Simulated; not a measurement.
# What PBE and CCSD(T) cost for Si4H13O2F

Si4H13O2F has 20 atoms, and is taken here as neutral and with spin multiplicity 1. A run at the CCSD(T)/def2-TZVPP level (443 basis functions) took 19 s, on one NVIDIA H100 GPU and 4 threads of an AMD EPYC 7R13 (Zen 3). Every run below took under a minute.

Neighbour distances include: Si–Si 2.35 to 2.36 Å, Si–F 1.62 Å, Si–O 1.64 Å, Si–H 1.48 to 1.49 Å. No bond of normal length joins Si3H7OF, SiH4 and H2O, which come within 2.01 Å. The geometry need not be a minimum. Single points, run with an electronic-structure code.

| Method | Basis | Energy (hartree) | Correlation energy (hartree) | HOMO–LUMO gap (eV) | Wall time | Hardware | Notes |
| --- | --- | --- | --- | --- | --- | --- | --- |
| BLYP-D4 | def2-TZVPP (443 functions) | −1416.28966 | – | – | 1.8 s | 1 × NVIDIA H100 + 4 threads, AMD EPYC 7R13 (Zen 3) |  |
| PBE-D4 | def2-TZVPP (443 functions) | −1415.45752 | – | – | 1.9 s | 1 × NVIDIA H100 + 4 threads, AMD EPYC 7R13 (Zen 3) |  |
| B97M-V | def2-TZVPP (443 functions) | −1415.94756 | – | – | 2.9 s | 1 × NVIDIA H100 + 4 threads, AMD EPYC 7R13 (Zen 3) |  |
| r²SCAN-D4 | def2-TZVPP (443 functions) | −1416.10152 | – | – | 2.1 s | 1 × NVIDIA H100 + 4 threads, AMD EPYC 7R13 (Zen 3) |  |
| HF | STO-3G (64 functions) | −1395.68658 | – | – | 0.30 s | 4 threads, AMD EPYC 7R13 (Zen 3) |  |
| B3LYP-D4 | def2-TZVPP (443 functions) | −1416.45393 | – | – | 1.7 s | 1 × NVIDIA H100 + 4 threads, AMD EPYC 7R13 (Zen 3) |  |
| PBE0-D4 | def2-TZVPP (443 functions) | −1415.58107 | – | 6.80 | 2.0 s | 1 × NVIDIA H100 + 4 threads, AMD EPYC 7R13 (Zen 3) |  |
| ωB97M-V | def2-TZVPP (443 functions) | −1416.13283 | – | – | 2.5 s | 1 × NVIDIA H100 + 4 threads, AMD EPYC 7R13 (Zen 3) |  |
| PBE-QIDH | def2-TZVPP (443 functions) | −1415.19963 | – | – | 2.9 s | 1 × NVIDIA H100 + 4 threads, AMD EPYC 7R13 (Zen 3) | 23 frozen orbitals |
| MP2 | def2-QZVPP (841 functions) | −1414.14864 | −1.38050 | – | 4.4 s | 1 × NVIDIA H100 + 4 threads, AMD EPYC 7R13 (Zen 3) | 23 frozen orbitals |
| RPA@PBE | def2-TZVPP (443 functions) | −1414.80896 | −2.19859 | – | 3.1 s | 1 × NVIDIA H100 + 4 threads, AMD EPYC 7R13 (Zen 3) | 23 frozen orbitals |
| CCSD(T) | def2-TZVPP (443 functions) | −1414.13103 | −1.41145 | – | 19 s | 1 × NVIDIA H100 + 4 threads, AMD EPYC 7R13 (Zen 3) | 23 frozen orbitals |

No ratio to PBE-D4/def2-TZVPP is drawn for the higher levels, because of different settings or a GPU on a shared host.

The CCSD(T)/def2-TZVPP run was launched with `dft run in.yaml --threads 4 --pin off --events-out ev --progress --plain --max-ram 63488MiB --backend cuda --devices 0, --max-vram 37GiB`.

Each time is the wall time of a single run on a host shared with other jobs, which makes it rough. Other jobs may have used the GPU too. The program was a development build of December 2026, and later builds may differ in speed. Unless noted, its times include a search for a lower state from other starts. The results hold for the settings shown, and need not be converged.
